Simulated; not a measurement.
# B2Si: results and run times by method

B2Si has 3 atoms, and is taken here with a charge of +1 and with spin multiplicity 2. A run at the CCSDT(Q)/cc-pVTZ level (94 basis functions) finished in 26 s, on one NVIDIA H100 GPU and 2 threads of an AMD EPYC 7R13 (Zen 3). Every run below took under a minute.

Neighbour distances: B–Si 1.87 Å, B–B 1.54 Å. Single points, run with an electronic-structure code.

| Method | Basis | Energy (hartree) | Correlation energy (hartree) | Wall time | Hardware | Notes |
| --- | --- | --- | --- | --- | --- | --- |
| PBE | cc-pVTZ (94 functions) | −338.41839 | – | 22 s | 1 × NVIDIA H100 + 2 threads, AMD EPYC 7R13 (Zen 3) | unrestricted |
| r²SCAN | cc-pVTZ (94 functions) | −338.58934 | – | 9.5 s | 1 × NVIDIA H100 + 2 threads, AMD EPYC 7R13 (Zen 3) | unrestricted |
| HF | cc-pVTZ (94 functions) | −337.83354 | – | 13 s | 1 thread, AMD EPYC 7R13 (Zen 3) | unrestricted |
| B3LYP | cc-pVTZ (94 functions) | −338.67435 | – | 4.9 s | 1 × NVIDIA H100 + 2 threads, AMD EPYC 7R13 (Zen 3) | unrestricted |
| PBE0 | cc-pVTZ (94 functions) | −338.45214 | – | 7.0 s | 1 × NVIDIA H100 + 2 threads, AMD EPYC 7R13 (Zen 3) | unrestricted |
| ωB97M-V | cc-pVTZ (94 functions) | −338.60933 | – | 22 s | 1 × NVIDIA H100 + 2 threads, AMD EPYC 7R13 (Zen 3) | unrestricted |
| PBE-QIDH | cc-pVTZ (94 functions) | −338.34154 | – | 7.5 s | 1 × NVIDIA H100 + 2 threads, AMD EPYC 7R13 (Zen 3) | 7 frozen orbitals; unrestricted |
| MP2 | cc-pVDZ (46 functions) | −337.96506 | −0.14898 | 4.5 s | 1 thread, Arm Neoverse V1 | no frozen orbitals; unrestricted; also forces |
| RPA@PBE | cc-pVTZ (94 functions) | −338.20374 | −0.40024 | 9.0 s | 1 × NVIDIA H100 + 2 threads, AMD EPYC 7R13 (Zen 3) | 7 frozen orbitals; unrestricted |
| MRCISD+Q(9,9) | cc-pVDZ (46 functions) | −337.99220 | – | 29 s | 1 thread, Arm Neoverse V1 | frozen core; restricted open-shell |
| CCSD(T) | cc-pVTZ (94 functions) | −338.04211 | −0.24670 | 38 s | 1 × NVIDIA H100 + 2 threads, AMD EPYC 7R13 (Zen 3) | 7 frozen orbitals; restricted open-shell |
| CCSDT(Q) | cc-pVTZ (94 functions) | −338.04872 | −0.25332 | 26 s | 1 × NVIDIA H100 + 2 threads, AMD EPYC 7R13 (Zen 3) | 7 frozen orbitals; restricted open-shell |

No ratio to PBE/cc-pVTZ is drawn for the higher levels, because of different hardware or settings or searches for a lower state. ⟨S²⟩ of the unrestricted determinant reaches 1.77, against 0.75 for a pure spin state. CCSDT(Q)/cc-pVTZ lies 6.61 millihartree below CCSD(T)/cc-pVTZ.

The CCSDT(Q)/cc-pVTZ run was launched with `dft run in.yaml --threads 2 --pin off --events-out ev --progress --plain --max-ram 24576MiB --backend cuda --devices 0, --max-vram 18GiB`.

Times are wall-clock times, each measured once on a host shared with other jobs, which makes it rough. Other jobs may have used the GPU too. The times of the program are those of a development build of December 2026. Unless noted, its times include a search for a lower state from other starts. Results belong to these settings; their convergence is not shown here.
